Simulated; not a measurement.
# What LDA and CCSD(T) cost for InSiN2H7O

InSiN2H7O (SMILES [NH2][In]([NH2])[O][SiH3]) has 12 atoms, and is taken here as neutral and with spin multiplicity 1. A run at the CCSD(T)/def2-TZVPP level (283 basis functions) needed 3.9 min, on 4 threads of an Intel Xeon Platinum 8488C (Sapphire Rapids). Every run below took under five minutes.

Neighbour distances include: In–O 1.99 Å, In–N 2.01 Å, Si–O 1.62 Å, Si–H 1.49 to 1.50 Å. Single points, computed with an electronic-structure code. Settings: core potential. Hardware for each run: 4 threads of an Intel Xeon Platinum 8488C (Sapphire Rapids).

| Method | Basis | Energy (hartree) | Correlation energy (hartree) | HOMO–LUMO gap (eV) | Dipole (D) | Wall time | Notes |
| --- | --- | --- | --- | --- | --- | --- | --- |
| LDA | def2-TZVPP (283 functions) | −665.77690 | – | 3.87 | – | 1.3 s |  |
| revPBE-D4 | def2-TZVPP (283 functions) | −668.67815 | – | 3.98 | – | 1.9 s |  |
| B97M-V | def2-TZVPP (283 functions) | −668.61597 | – | 4.34 | – | 7.5 s |  |
| r²SCAN-D4 | def2-TZVPP (283 functions) | −668.67971 | – | 4.52 | 2.90 | 4.0 s | also forces |
| HSE06-D4 | def2-TZVPP (283 functions) | −668.38437 | – | 5.46 | – | 3.3 s |  |
| LC-ωPBE | def2-TZVPP (283 functions) | −668.56443 | – | 11.31 | – | 2.5 s |  |
| PBE0-D4 | def2-TZVPP (283 functions) | −668.40209 | – | 6.24 | – | 3.5 s |  |
| B2PLYP | def2-TZVPP (283 functions) | −668.26511 | – | – | – | 5.5 s | 12 frozen orbitals |
| MP2 | def2-QZVPP (533 functions) | −667.50984 | −1.33817 | – | – | 22 s | 12 frozen orbitals |
| RPA@PBE | def2-TZVPP (283 functions) | −667.77632 | −1.70326 | – | – | 7.5 s | 12 frozen orbitals |
| CCSD(T) | def2-TZVPP (283 functions) | −667.30370 | −1.15304 | – | – | 3.9 min | 12 frozen orbitals |

At the same numerical settings on the same kind of machine, B2PLYP/def2-TZVPP took about 4.2 times as long as LDA/def2-TZVPP, RPA@PBE/def2-TZVPP about 5.8 times and CCSD(T)/def2-TZVPP about 180 times. No ratio to LDA/def2-TZVPP is drawn for r²SCAN-D4/def2-TZVPP or MP2/def2-QZVPP, since the runs differ in settings.

The CCSD(T)/def2-TZVPP run was launched with `dft run in.yaml --threads 4 --pin off --events-out ev --progress --plain --max-ram 11315MiB`.

Each time is the wall time of a single run on a shared host, where other jobs can slow it. The program was a development build of December 2026, and later builds may differ in speed. Unless noted, its times include a search for a lower state from other starts. Results belong to these settings; their convergence is not shown here.
